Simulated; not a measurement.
C3H12BNSi at 11 levels of theory: results, times and hardware

C3H12BNSi (SMILES BN(CC)[SiH2]C) has 18 atoms, and is taken here as neutral and with spin multiplicity 1. A run at the CCSD(T)/def2-SVP level (148 basis functions) finished in 11 s, on 8 threads of an Arm Neoverse V2. Every run below took under a minute.

Neighbour distances include: Si–N 1.76 Å, Si–C 1.86 Å, C–N 1.47 Å, B–N 1.39 Å. Single points, computed with an electronic-structure code. Each one ran with 8 threads of an Arm Neoverse V2.

Method     Basis                       Energy (hartree)  Correlation energy (hartree)  HOMO–LUMO gap (eV)  Dipole (D)  Wall time  Notes
BLYP-D4    def2-TZVPP (365 functions)  −490.68720        –                             5.51                –           1.9 s
revPBE-D4  def2-TZVPP (365 functions)  −490.68863        –                             5.55                –           1.9 s
B97M-V     def2-TZVPP (365 functions)  −490.70966        –                             6.04                –           8.5 s
r²SCAN-D4  def2-TZVPP (365 functions)  −490.62596        –                             6.07                1.02        4.0 s      also forces
HSE06-D4   def2-TZVPP (365 functions)  −490.39122        –                             6.89                –           3.0 s
LC-ωPBE    def2-TZVPP (365 functions)  −490.56061        –                             12.58               –           2.4 s
PBE0-D4    def2-TZVPP (365 functions)  −490.41172        –                             7.67                –           2.7 s
B2PLYP     def2-TZVPP (365 functions)  −490.46622        –                             –                   –           5.5 s      10 frozen orbitals
MP2        def2-TZVPP (365 functions)  −489.77792        −0.97327                      –                   –           3.8 s      10 frozen orbitals
RPA@PBE    def2-TZVPP (365 functions)  −490.42399        −1.68535                      –                   –           5.5 s      10 frozen orbitals
CCSD(T)    def2-SVP (148 functions)    −489.37944        −0.90007                      –                   –           11 s       10 frozen orbitals

With matching settings and hardware, B2PLYP/def2-TZVPP took about 2.9 times as long as BLYP-D4/def2-TZVPP, MP2/def2-TZVPP about 2.0 times and RPA@PBE/def2-TZVPP about 2.9 times. No ratio to BLYP-D4/def2-TZVPP is drawn for r²SCAN-D4/def2-TZVPP or CCSD(T)/def2-SVP, since the runs differ in settings.

The CCSD(T)/def2-SVP run was launched with:
    dft run in.yaml --threads 8 --pin off --events-out ev --progress --plain --max-ram 18278MiB

Times are wall-clock times, each measured once on a host shared with other jobs, which makes it rough. The times of the program are those of a development build of December 2026. Unless noted, its times include a search for a lower state from other starts. The results hold for the settings shown, and need not be converged.
